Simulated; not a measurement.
# Cd17Si15P32: results and run times by method

The system is a supercell of composition Cd17Si15P32 with a charge of −1 per cell. A run at the HSE06 level (64 atoms, 1×1×1 shifted k mesh) took 66 s, on one NVIDIA GB300 GPU and 8 threads of an Arm Neoverse V2. Every run below took under five minutes.

Cell: 64 atoms, edges of 11.289, 11.289 and 10.501 Å, angles of 90°, 20.91 Å³ per atom. Single point with forces, populations and analysis of states, computed with an electronic-structure code. Settings: plane waves to 420 eV with PAW; a 1×1×1 shifted k mesh; spin-polarised; symmetry off. HSE06 took 66 s on one NVIDIA GB300 GPU and 8 threads of an Arm Neoverse V2. Result: largest force 0.320 eV/Å.

At one k point in this cell, the results of HSE06 may be off.

Starting cell: 64 atoms, edges of 11.289, 11.289 and 10.501 Å, angles of 90°, 20.91 Å³ per atom. Its atoms' positions may differ from those above. Relaxation of the atoms, run with an electronic-structure code. Further output: populations. Settings: plane waves to 420 eV with PAW; a 1×1×1 shifted k mesh; spin-polarised; symmetry off. PBEsol took 10 s on one NVIDIA GB300 GPU and 8 threads of an Arm Neoverse V2. Result: gap 0.14 eV, net moment 1.00 μB.

The HSE06 run was launched with `dft run in.yaml --threads 8 --pin off --max-ram 118750MiB --runs-dir r --events-out ev --progress --plain --backend cuda --devices 0,`.

Times are wall-clock times, each measured once on a shared host, where other jobs can slow it. Other jobs may have used the GPU too. The program was a development build of December 2026, and later builds may differ in speed. With spin, its times can include a search for a lower state. Gaps lie between the cell's highest filled and lowest empty level on the k mesh. The results hold for the settings shown, and need not be converged.
